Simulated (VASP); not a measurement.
# Timings for RbAg5TeSe2: PBE and r²SCAN

The system is a crystal of composition RbAg5TeSe2. A run at the r²SCAN level (9 atoms, 4×4×2 k mesh) took 5.4 min in VASP, with 1 MPI rank on an Intel Xeon (Emerald Rapids). Every run below took under ten minutes.

Cell: 9 atoms, space group P4/mmm, edges of 4.327, 4.327 and 11.278 Å, angles of 90°, 23.47 Å³ per atom. Single points with forces, stress and fields on a grid, run with VASP 6.6.1. Settings: a 4×4×2 k mesh; no spin polarisation. Each run used 1 MPI rank on an Intel Xeon (Emerald Rapids).
- PBE (plane waves to 500 eV with PAW (Ag, Rb_sv, Se, Te)): 83 s; no gap, pressure 4.4 GPa, largest force 1.329 eV/Å
- r²SCAN (plane waves to 550 eV with PAW (Ag, Rb_sv, Se, Te)): 5.4 min; no gap, pressure 3.2 GPa, largest force 1.215 eV/Å

No ratio is drawn from the two times, since the runs differ in settings. The forces show that the atoms are well away from equilibrium. The time of r²SCAN includes a first step with PBE, which took 91 s.

Each step of the r²SCAN run was launched with `mpirun -np 1 vasp_std > vasp.out`.

Times are wall-clock times, each measured once on a host shared with other jobs, which makes it rough. The results hold for the settings shown, and need not be converged.
